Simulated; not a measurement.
# C4H6FN2S: results and run times by method

C4H6FN2S (SMILES CSc1c[nH+]c(F)[nH]1) has 14 atoms, and is taken here with a charge of +1 and with spin multiplicity 1. A run at the CCSD(T)/def2-SVP level (146 basis functions) took 38 s, on 4 threads of an Arm Neoverse V1. Every run below took under a minute.

Neighbour distances include: C–S 1.73 to 1.81 Å, C–F 1.29 Å, C–N 1.32 to 1.40 Å, C–C 1.38 Å. Single points, run with an electronic-structure code. Each run used 4 threads of an Arm Neoverse V1.

| Method | Basis | Energy (hartree) | Correlation energy (hartree) | Wall time | Notes |
| --- | --- | --- | --- | --- | --- |
| MP2 | def2-TZVPP (343 functions) | −762.20314 | −1.45248 | 9.6 s | 12 frozen orbitals |
| CCSD(T) | def2-SVP (146 functions) | −761.44388 | −1.25528 | 38 s | 12 frozen orbitals |

No ratio is drawn from the two times, since the runs differ in settings.

Another geometry was used too. Neighbour distances include: C–S 1.73 to 1.82 Å, C–F 1.30 Å, C–N 1.32 to 1.38 Å, C–C 1.38 Å. Single point, computed with an electronic-structure code. Settings: def2-SVP (146 functions); no search from other starts. r²SCAN-D4 took 2.2 s on 4 threads of an Arm Neoverse V1. Result: energy −762.70948 hartree.

The CCSD(T)/def2-SVP run was launched with `dft run input.yaml --threads 4 --pin off --max-ram 7830MiB --events-out events.jsonl --progress --plain --runs-dir runs`.

Times are wall-clock times, each measured once on a host shared with other jobs, which makes it rough. The times of the program are those of a development build of December 2026. Unless noted, its times include a search for a lower state from other starts. Results belong to these settings; their convergence is not shown here.
